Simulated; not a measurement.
# Timings for MgVFeP4O14: PBE and r²SCAN

The system is a periodic cell of composition MgVFeP4O14. A run at the r²SCAN level (21 atoms, 7×5×4 k mesh) needed 46 min, on 2 threads of an Intel Xeon at 2.5 GHz (Skylake/Cascade Lake).

Cell: 21 atoms, space group P1, edges of 5.109, 6.903 and 8.491 Å, angles of 89.8°, 88.1° and 74.6°, 13.74 Å³ per atom. Single points with forces, stress, populations and field gradients, run with an electronic-structure code. Settings: a 7×5×4 k mesh; spin-polarised. Each run used 2 threads of an Intel Xeon at 2.5 GHz (Skylake/Cascade Lake).

| Method | Basis | Gap (eV) | Pressure (GPa) | Largest force (eV/Å) | Net moment (μB) | Wall time |
| --- | --- | --- | --- | --- | --- | --- |
| PBE | PAW, 420 eV | 0.11 | −0.3 | 1.223 | 3.00 | 25 min |
| r²SCAN | PAW, 500 eV | 0.50 | −5.1 | – | 3.00 | 46 min |

No ratio is drawn from the two times, since the runs differ in settings. The forces show that the atoms are well away from equilibrium.

The r²SCAN run was launched with `dft run input.yaml --threads 2 --pin off --max-ram 5120MiB --backend cpu --events-out ev --progress --plain --runs-dir out`.

Times are wall-clock times, each measured once on a shared host, where other jobs can slow it. The program was a development build of December 2026, and later builds may differ in speed. With spin, its times can include a search for a lower state. Gaps are read on the k mesh, which can miss the band edges. Some runs may not have reached the lowest state. Results belong to these settings; their convergence is not shown here.
